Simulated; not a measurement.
# GeN2H2 at 2 levels of theory: results, times and hardware

GeN2H2 (SMILES [N]1=[Ge-][NH2+]1) has 5 atoms, and is taken here as neutral and with spin multiplicity 1. A run at the r²SCAN-D4/def2-SVP level (70 basis functions) needed 0.97 s, on 2 threads of an Intel Xeon Platinum 8259CL (Cascade Lake). Every run below took under ten seconds.

Neighbour distances: Ge–N 1.73 to 2.06 Å, N–N 1.49 Å, N–H 1.02 Å. Single points, computed with an electronic-structure code. Each run used 2 threads of an Intel Xeon Platinum 8259CL (Cascade Lake).
- r²SCAN-D4 (def2-SVP, 70 functions; no search from other starts): 0.97 s; energy −2187.21671 hartree, HOMO–LUMO gap 3.43 eV
- HF (STO-3G, 30 functions): 0.18 s; energy −2160.29793 hartree

No ratio is drawn from the two times, since the runs differ in settings.

The r²SCAN-D4/def2-SVP run was launched with `dft run input.yaml --threads 2 --pin off --max-ram 4350MiB --events-out events.jsonl --progress --plain --runs-dir runs`.

Each time is the wall time of a single run on a shared host, where other jobs can slow it. The times of the program are those of a development build of December 2026. Unless noted, its times include a search for a lower state from other starts. The results hold for the settings shown, and need not be converged.
